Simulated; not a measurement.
# LiNH2S2O at 2 levels of theory: results, times and hardware

LiNH2S2O (SMILES [Li][O]SSN) has 7 atoms, and is taken here as neutral and with spin multiplicity 1. A run at the r²SCAN-D4/def2-SVP level (83 basis functions) finished in 1.7 s, on 2 threads of an Arm Neoverse V1. Every run below took under ten seconds.

Neighbour distances include: S–S 1.99 Å, S–O 1.60 Å, N–S 1.75 Å, Li–O 1.56 Å. Single points, run with an electronic-structure code. Each run used 2 threads of an Arm Neoverse V1.

| Method | Basis | Energy (hartree) | Wall time | Notes |
| --- | --- | --- | --- | --- |
| r²SCAN-D4 | def2-SVP (83 functions) | −934.61010 | 1.7 s | no search from other starts |
| HF | STO-3G (35 functions) | −922.41831 | 0.22 s |  |

No ratio is drawn from the two times, since the runs differ in settings.

The r²SCAN-D4/def2-SVP run was launched with `dft run input.yaml --threads 2 --pin off --max-ram 4350MiB --events-out events.jsonl --progress --plain --runs-dir runs`.

Times are wall-clock times, each measured once on a host shared with other jobs, which makes it rough. The program was a development build of December 2026, and later builds may differ in speed. Unless noted, its times include a search for a lower state from other starts. The results hold for the settings shown, and need not be converged.
